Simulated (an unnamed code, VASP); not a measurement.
# BaAlSiH: results and run times by method

The system is a crystal of composition BaAlSiH. A run at the G₀W₀@PBE level (4 atoms, 6×6×4 k mesh) took 8.7 min in the unnamed code, on 2 threads of an Arm Neoverse V1.

Cell: 4 atoms, space group P3m1, edges of 4.319, 4.319 and 5.253 Å, angles of 90°, 90° and 120°, 21.22 Å³ per atom. Single points, computed with the unnamed code. Settings: no spin polarisation.

| Method | Basis | k mesh | Gap (eV) | Pressure (GPa) | Largest force (eV/Å) | Correlation energy (eV/atom) | Wall time | Hardware | Notes |
| --- | --- | --- | --- | --- | --- | --- | --- | --- | --- |
| PBE | PAW, 420 eV | 6×6×4 | 0.81 | 0.1 | 0.113 | – | 2.2 s | 4 threads, Arm Neoverse N1 | also forces and stress |
| r²SCAN | PAW, 500 eV | 6×6×4 | 1.00 | 0.0 | 0.002 | – | 5.0 s | 2 threads, Arm Neoverse V1 | also forces and stress |
| HSE06 | PAW, 420 eV | 6×6×4 | 1.24 | −0.4 | 0.061 | – | 2.6 min | 2 threads, Arm Neoverse V1 | also forces, stress, bands on a path and fields on a grid |
| PBE0 | PAW, 420 eV | 6×6×4 | 1.86 | −0.5 | 0.067 | – | 2.5 min | 2 threads, Arm Neoverse V1 | also forces, stress, bands on a path and fields on a grid |
| RPA@PBE | norm-conserving potentials, 980 eV | 6×6×2 | – | – | – | −6.951 | 9.3 min | 1 × NVIDIA H100 + 2 threads, AMD EPYC 7R13 (Zen 3) | response to 218 eV, extrapolated |
| G₀W₀@HSE06 | PAW, 420 eV | 6×6×4 | 1.44 | – | – | – | 17 min | 2 threads, Intel Xeon 6975P-C (Granite Rapids) | 319 empty bands; screening to 140 eV; contour deformation |
| G₀W₀@PBE | PAW, 420 eV | 6×6×4 | 1.19 | – | – | – | 8.7 min | 2 threads, Arm Neoverse V1 | 253 empty bands; screening to 120 eV; contour deformation |
| G₀W₀@r²SCAN | PAW, 500 eV | 6×6×4 | 1.32 | – | – | – | 7.6 min | 2 threads, Intel Xeon 6975P-C (Granite Rapids) | 319 empty bands; screening to 140 eV; contour deformation |

No ratio to PBE is drawn for the higher levels, since the runs differ in hardware and settings. From PBE to HSE06 the gap goes from 0.81 to 1.24 eV. The 1.44 eV of G₀W₀@HSE06 is a quasiparticle gap; its starting point has 1.24 eV.

Starting cell: 4 atoms, space group P3m1, edges of 4.334, 4.334 and 5.263 Å, angles of 90°, 90° and 120°, 21.40 Å³ per atom. Relaxations of cell and atoms, computed with VASP 6.6.1. Settings: no spin polarisation. Each one ran with 1 MPI rank on an Intel Xeon.

| Method | Basis | k mesh | Relaxed volume (Å³/atom) | Gap (eV) |
| --- | --- | --- | --- | --- |
| LDA | PAW (Al, Ba_sv, H, Si), 500 eV | 9×9×6 | 19.98 | 0.57 |
| r²SCAN | PAW (Al, Ba_sv, H, Si), 550 eV | 10×10×6 | 21.37 | 0.98 |

The G₀W₀@PBE run was launched with `dft run input.yaml --threads 2 --pin off --max-ram 2211MiB --backend cpu --events-out ev --progress --plain --runs-dir out`.

Times are wall-clock times, each measured once on a shared host, where other jobs can slow it. Other jobs may have used the GPU too. The times of the unnamed code are those of a development build of December 2026. Gaps are read on the k mesh, which can miss the band edges. The results hold for the settings shown, and need not be converged.
